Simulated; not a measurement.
The cost of calculations on C2H5NSi

C2H5NSi has 9 atoms, and is taken here as neutral and with spin multiplicity 1. A run at the CCSD(T)/def2-TZVPP level (205 basis functions) needed 26 s, on 2 threads of an Intel Xeon 6975P-C (Granite Rapids). Every run below took under a minute.

Neighbour distances include: Si–N 1.95 Å, C–N 1.24 Å, C–C 1.29 Å, Si–H 1.52 Å. Single points, run with an electronic-structure code. Settings: def2-TZVPP (205 functions). Each one ran with 2 threads of an Intel Xeon 6975P-C (Granite Rapids).

Method     Energy (hartree)  Correlation energy (hartree)  HOMO–LUMO gap (eV)  Wall time  Notes
PBE-D4     −423.11106        –                             –                   1.4 s
r²SCAN-D4  −423.31522        –                             –                   2.3 s
B3LYP-D4   −423.46057        –                             –                   1.6 s
PBE0-D4    −423.13943        –                             3.79                1.8 s
ωB97M-V    −423.33737        –                             –                   4.4 s
CCSD(T)    −422.68690        −0.70766                      –                   26 s       8 frozen orbitals

On like hardware and at like settings, r²SCAN-D4 took about 1.6 times as long as PBE-D4, ωB97M-V about 3.0 times and CCSD(T) about 18 times.

The CCSD(T) run was launched with:
    dft run in.yaml --threads 2 --pin off --events-out ev --progress --plain --max-ram 4352MiB

Times are wall-clock times, each measured once on a host shared with other jobs, which makes it rough. The times of the program are those of a development build of December 2026. Unless noted, its times include a search for a lower state from other starts. Results belong to these settings; their convergence is not shown here.
